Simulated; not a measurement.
# How long does HSE06 take for CaCP2?

The system is a crystal of composition CaCP2. A run at the HSE06 level (4 atoms, 6×6×6 k mesh) needed 69 s, on 2 threads of an Arm Neoverse V2. Every run below took under five minutes.

Cell: 4 atoms, space group R3m, edges of 7.834 Å, angles of 23°, 16.08 Å³ per atom. Single points with forces, stress and fields on a grid, computed with an electronic-structure code. Settings: no spin polarisation. Each run used 2 threads of an Arm Neoverse V2.

| Method | Basis | k mesh | Gap (eV) | Pressure (GPa) | Largest force (eV/Å) | Wall time | Notes |
| --- | --- | --- | --- | --- | --- | --- | --- |
| PBE | PAW, 420 eV | 10×10×10 | none | 1.3 | 0.042 | 11 s | also bands on a path |
| r²SCAN | PAW, 500 eV | 10×10×10 | none | 0.3 | 0.052 | 25 s | also bands on a path |
| HSE06 | PAW, 420 eV | 6×6×6 | none | −0.6 | 0.401 | 69 s |  |

No ratio to PBE is drawn for r²SCAN or HSE06, since the runs differ in settings.

Starting cell: 4 atoms, space group R3m, edges of 7.893 Å, angles of 22.9°, 16.31 Å³ per atom. Relaxation of cell and atoms, run with an electronic-structure code. Settings: plane waves to 500 eV with PAW; an 8×8×8 k mesh; no spin polarisation. r²SCAN took 50 s on 2 threads of an Arm Neoverse V2. Result: relaxed volume 16.08 Å³/atom, no gap.

The HSE06 run was launched with `dft run input.yaml --threads 2 --pin off --max-ram 2211MiB --backend cpu --events-out ev --progress --plain --runs-dir out`.

Each time is the wall time of a single run on a shared host, where other jobs can slow it. The times of the program are those of a development build of December 2026. Results belong to these settings; their convergence is not shown here.
